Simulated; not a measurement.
# SnSiH6O: results and run times by method

SnSiH6O has 9 atoms, and is taken here with a charge of −1 and with spin multiplicity 2. A run at the CCSD(T)/def2-SVP level (88 basis functions) took 30 s, on 1 thread of an Arm Neoverse V2. Every run below took under a minute.

Neighbour distances: Sn–O 2.19 Å, Si–O 1.61 Å, Sn–H 1.79 Å, Si–H 1.52 Å. Single points, run with an electronic-structure code. Settings: def2-SVP (88 functions); unrestricted; core potential. Each run used 1 thread of an Arm Neoverse V2.

| Method | Energy (hartree) | Correlation energy (hartree) | Wall time | Notes |
| --- | --- | --- | --- | --- |
| PBE | −582.22282 | – | 3.3 s |  |
| r²SCAN | −582.48955 | – | 8.1 s |  |
| HF | −580.47286 | – | 1.6 s |  |
| B3LYP | −582.57394 | – | 4.8 s |  |
| PBE0-D4 | −582.27415 | – | 4.8 s |  |
| ωB97M-V | −582.35362 | – | 21 s |  |
| MP2 | −580.89136 | −0.41849 | 1.8 s | 10 frozen orbitals |
| CCSD(T) | −580.94961 | −0.47675 | 30 s | 10 frozen orbitals |

No ratio to PBE is drawn for the higher levels, because of different settings or searches for a lower state. MP2 gives 88 % of the correlation energy of CCSD(T).

The CCSD(T) run was launched with `dft run run.yaml --threads 1 --pin off --max-ram 3480MiB --events-out events.jsonl --progress --plain --runs-dir runs`.

Times are wall-clock times, each measured once on a shared host, where other jobs can slow it. The times of the program are those of a development build of December 2026. Unless noted, its times include a search for a lower state from other starts. Results belong to these settings; their convergence is not shown here.
